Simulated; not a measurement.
# The cost of calculations on MgAlNH4

MgAlNH4 has 7 atoms, and is taken here as neutral and with spin multiplicity 1. A run at the CCSD(T)/def2-TZVPP level (161 basis functions) needed 13 s, on 2 threads of an Intel Xeon at 2.3 GHz.

Neighbour distances: Mg–Al 2.72 Å, Mg–N 1.89 Å, Al–H 1.60 Å, N–H 1.01 Å. Single points, computed with an electronic-structure code. Settings: def2-TZVPP (161 functions). Each run used 2 threads of an Intel Xeon at 2.3 GHz.
- PBE-D4: 0.95 s; energy −499.35529 hartree
- r²SCAN-D4: 1.7 s; energy −499.59822 hartree
- B3LYP-D4: 1.7 s; energy −499.74522 hartree
- PBE0-D4: 1.4 s; energy −499.40158 hartree, HOMO–LUMO gap 4.07 eV
- ωB97M-V: 4.2 s; energy −499.62526 hartree
- CCSD(T) (7 frozen orbitals): 13 s; energy −498.88307 hartree, correlation energy −0.55065 hartree

With matching settings and hardware, ωB97M-V took about 2.5 times as long as r²SCAN-D4, and CCSD(T) about 7.3 times.

The CCSD(T) run was launched with `dft run in.yaml --threads 2 --pin off --events-out ev --progress --plain --max-ram 4352MiB`.

Each time is the wall time of a single run on a host shared with other jobs, which makes it rough. The times of the program are those of a development build of December 2026. Unless noted, its times include a search for a lower state from other starts. Results belong to these settings; their convergence is not shown here.
